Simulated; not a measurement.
# How long does r²SCAN take for MgSiNH5?

MgSiNH5 has 8 atoms, and is taken here as neutral and with spin multiplicity 1. A run at the r²SCAN-D4/def2-SVP level (75 basis functions) finished in 5.5 s, on 1 thread of an AMD EPYC (Zen 3). Every run below took under ten seconds.

Neighbour distances include: Mg–Si 2.60 Å, Si–N 1.60 Å, Mg–N 2.62 Å, Mg–H 1.65 Å. No bond of normal length joins MgSiNH3, H and H, which come within 0.81 Å. Single points, computed with an electronic-structure code. Hardware for each run: 1 thread of an AMD EPYC (Zen 3).

| Method | Basis | Energy (hartree) | Wall time | Notes |
| --- | --- | --- | --- | --- |
| r²SCAN-D4 | def2-SVP (75 functions) | −546.90976 | 5.5 s | no search from other starts |
| HF | STO-3G (28 functions) | −539.16339 | 1.1 s |  |

No cost ratio is given, since the runs differ in settings. A busy host probably lengthened the run of r²SCAN-D4/def2-SVP.

The r²SCAN-D4/def2-SVP run was launched with `dft run input.yaml --threads 1 --pin off --max-ram 2610MiB --events-out events.jsonl --progress --plain --runs-dir runs`.

Each time is the wall time of a single run on a shared host, where other jobs can slow it. The program was a development build of December 2026, and later builds may differ in speed. Unless noted, its times include a search for a lower state from other starts. Results belong to these settings; their convergence is not shown here.
